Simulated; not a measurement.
# How long does PBE0 take for C8H18F2N2W?

C8H18F2N2W has 31 atoms, and is taken here with a charge of +1 and with spin multiplicity 2. A run at the PBE0-D4/def2-SVP level (290 basis functions) took 78 s, on 4 threads of an Arm Neoverse V1.

Neighbour distances include: W–F 1.90 Å, W–N 1.76 Å, C–N 1.45 Å, C–C 1.54 Å. Single points, computed with an electronic-structure code. Settings: def2-SVP (290 functions); unrestricted; no search from other starts; core potential. Each one ran with 4 threads of an Arm Neoverse V1.

| Method | Energy (hartree) | Wall time | Notes |
| --- | --- | --- | --- |
| PBE-D4 | −690.71779 | 20 s | started from an earlier run |
| r²SCAN-D4 | −691.09443 | 38 s | started from an earlier run |
| PBE0-D4 | −690.68838 | 78 s |  |

No ratio to PBE-D4 is drawn for r²SCAN-D4 or PBE0-D4, because of different settings or a start from an earlier run.

The PBE0-D4 run was launched with `dft run in.yaml --threads 4 --pin off --events-out ev --progress --plain --max-ram 6963MiB`.

Times are wall-clock times, each measured once on a host shared with other jobs, which makes it rough. The times of the program are those of a development build of December 2026. The results hold for the settings shown, and need not be converged.
